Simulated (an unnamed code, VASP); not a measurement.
# GaAlAs2: results and run times by method

The system is a crystal of composition GaAlAs2. A run at the HSE06 level (4 atoms, 4×4×2 k mesh) needed 23 min in VASP, with 1 MPI rank on an Intel Xeon Platinum 8259CL (Cascade Lake).

Cell: 4 atoms, space group P4/mmm, edges of 3.747, 3.747 and 5.300 Å, angles of 90°, 18.60 Å³ per atom. Single points with forces and stress, run with VASP 6.6.1. Settings: plane waves to 520 eV with PAW (Al, As, Ga_d); no spin polarisation.

| Method | k mesh | Gap (eV) | Pressure (GPa) | Wall time | Hardware |
| --- | --- | --- | --- | --- | --- |
| PBE | 6×6×4 | none | 2.3 | 28 s | 1 MPI rank, AMD EPYC 7R13 (Zen 3) |
| r²SCAN | 6×6×4 | none | 0.0 | 70 s | 1 MPI rank, Intel Xeon 6975P-C (Granite Rapids) |
| HSE06 | 4×4×2 | none | −0.1 | 23 min | 1 MPI rank, Intel Xeon Platinum 8259CL (Cascade Lake) |

No ratio to PBE is drawn for r²SCAN or HSE06, since the runs differ in hardware and settings. The times of r²SCAN and HSE06 include a first step with PBE, which took 13 s and 20 s.

The cell is the same as above. Single points with forces and stress, run with the unnamed code. Settings: no spin polarisation.

| Method | Basis | k mesh | Gap (eV) | Pressure (GPa) | Notes |
| --- | --- | --- | --- | --- | --- |
| PBE | PAW, 420 eV | 8×8×6 | none | 2.2 | also bands on a path and fields on a grid |
| r²SCAN | PAW, 500 eV | 8×8×6 | none | −0.2 | also bands on a path |
| HSE06 | PAW, 420 eV | 4×4×2 | none | 0.1 | also fields on a grid |

No ratio to PBE is drawn for r²SCAN or HSE06, since the runs differ in hardware or settings.

Starting cell: 4 atoms, space group P4/mmm, edges of 3.779, 3.779 and 5.345 Å, angles of 90°, 19.08 Å³ per atom. Relaxation of cell and atoms, computed with VASP 6.6.1. Settings: plane waves to 550 eV with PAW (Al, As, Ga_d); a 6×6×4 k mesh; no spin polarisation. r²SCAN took 12 min with 1 MPI rank on an Intel Xeon Platinum 8481C (Sapphire Rapids). Result: relaxed volume 18.59 Å³/atom, no gap.

The time of r²SCAN includes a first relaxation with PBE, which took 84 s.

Each step of the HSE06 (VASP) run was launched with `mpirun -np 1 vasp_std > vasp.out`.

Each time is the wall time of a single run on a shared host, where other jobs can slow it. The unnamed code was a development build of December 2026. The 4×4×2 mesh is coarse, and a denser one would cost more. Results belong to these settings; their convergence is not shown here.
